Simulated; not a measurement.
# The cost of calculations on RuSi7O16

The system is a supercell of composition RuSi7O16. A run at the HSE06 level (24 atoms, 1×1×1 shifted k mesh) finished in 15 s, on 8 threads of an AMD EPYC 9R45 (Zen 5), building on an earlier run. Every run below took under a minute.

Cell: 24 atoms, edges of 8.726, 8.726 and 7.186 Å, angles of 65.7°, 65.7° and 48.6°, 15.27 Å³ per atom. Single points with forces, run with an electronic-structure code. Settings: a 1×1×1 shifted k mesh; spin-polarised; total moment held.
- PBE (plane waves to 550 eV with PAW (an earlier set)): 2.0 s on 8 threads of an AMD EPYC 9R45 (Zen 5); gap 0.52 eV, largest force 0.011 eV/Å, net moment 2.00 μB
- r²SCAN (plane waves to 500 eV with PAW (an earlier set)): 3.9 s on 8 threads of an AMD EPYC 9R45 (Zen 5); gap 1.07 eV, largest force 0.368 eV/Å, net moment 2.00 μB
- HSE06 (plane waves to 420 eV with PAW (an earlier set); started from an earlier run; also populations, field gradients and analysis of states): 15 s on 8 threads of an AMD EPYC 9R45 (Zen 5); gap 2.52 eV, largest force 0.599 eV/Å, net moment 2.00 μB
- HSE06 (plane waves to 420 eV with PAW (an earlier set); started from an earlier run; also populations, field gradients and analysis of states): 48 s on one NVIDIA H100 GPU and 2 threads of an AMD EPYC 7R13 (Zen 3); gap 2.52 eV, largest force 0.599 eV/Å, net moment 2.00 μB

No ratio to PBE is drawn for r²SCAN, HSE06 (CPU) or HSE06 (GPU), since the runs differ in hardware or settings.

The HSE06 (CPU) run was launched with `dft run input.yaml --threads 8 --pin off --max-ram 19783MiB --backend cpu --events-out ev --progress --plain --runs-dir out`.

Each time is the wall time of a single run on a host shared with other jobs, which makes it rough. Other jobs may have used the GPU too. The times of the program are those of a development build of December 2026. With spin, its times can include a search for a lower state. Gaps lie between the cell's highest filled and lowest empty level on the k mesh. The 1×1×1 mesh is coarse, and a denser one would cost more. Results belong to these settings; their convergence is not shown here.
